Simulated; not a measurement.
# What PBE and r²SCAN cost for Ti7O16

The system is a supercell of composition Ti7O16 with a charge of −3 per cell. A run at the r²SCAN level (23 atoms, 1×1×1 shifted k mesh) took 9.3 s, on 8 threads of an Arm Neoverse V2. Every run below took under ten seconds.

Cell: 23 atoms, edges of 7.597, 7.597 and 5.545 Å, angles of 110°, 110° and 90°, 12.17 Å³ per atom. Single points with forces, run with an electronic-structure code. Settings: a 1×1×1 shifted k mesh; spin-polarised; total moment held. Each run used 8 threads of an Arm Neoverse V2.
- LDA (plane waves to 420 eV with PAW (an earlier set)): 3.8 s; gap 0.16 eV, net moment 1.00 μB
- PBE (plane waves to 550 eV with PAW (an earlier set)): 4.5 s; gap 0.20 eV, largest force 0.013 eV/Å, net moment 1.00 μB
- r²SCAN (plane waves to 500 eV with PAW (an earlier set)): 9.3 s; gap 0.35 eV, largest force 0.312 eV/Å, net moment 1.00 μB

No ratio to PBE is drawn for r²SCAN, since the runs differ in settings.

The r²SCAN run was launched with `dft run input.yaml --threads 8 --pin off --max-ram 19783MiB --backend cpu --events-out ev --progress --plain --runs-dir out`.

Each time is the wall time of a single run on a host shared with other jobs, which makes it rough. The program was a development build of December 2026, and later builds may differ in speed. With spin, its times can include a search for a lower state. Gaps lie between the cell's highest filled and lowest empty level on the k mesh. The 1×1×1 mesh is coarse, and a denser one would cost more. Some runs may not have reached the lowest state. The results hold for the settings shown, and need not be converged.
